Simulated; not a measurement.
# GaB: results and run times by method

GaB has 2 atoms, and is taken here as neutral and with spin multiplicity 1. A run at the RPA@PBE/cc-pVDZ level (41 basis functions) took 13 s, on 1 thread of an Arm Neoverse V1.

Neighbour distances: Ga–B 2.03 Å. Single points, computed with an electronic-structure code. Settings: cc-pVDZ (41 functions); unrestricted. Each run used 1 thread of an Arm Neoverse V1.

| Method | Energy (hartree) | Correlation energy (hartree) | Wall time | Notes |
| --- | --- | --- | --- | --- |
| PBE | −1949.16538 | – | 9.0 s |  |
| r²SCAN | −1949.46284 | – | 24 s |  |
| HF | −1947.74979 | – | 2.4 s |  |
| B3LYP | −1949.54785 | – | 9.5 s |  |
| PBE0 | −1949.20063 | – | 11 s |  |
| ωB97M-V | −1949.36855 | – | 58 s |  |
| B2PLYP | −1949.03991 | – | 11 s | 15 frozen orbitals |
| RPA@PBE | −1947.93036 | −0.22798 | 13 s | 15 frozen orbitals |

No ratio to PBE is drawn for the higher levels, because of searches for a lower state. ⟨S²⟩ of the unrestricted determinant reaches 1.22, against 0.00 for a pure spin state.

The RPA@PBE run was launched with `dft run in.yaml --threads 1 --pin off --events-out ev --progress --plain --max-ram 2393MiB`.

Each time is the wall time of a single run on a shared host, where other jobs can slow it. The times of the program are those of a development build of December 2026. Unless noted, its times include a search for a lower state from other starts. The results hold for the settings shown, and need not be converged.
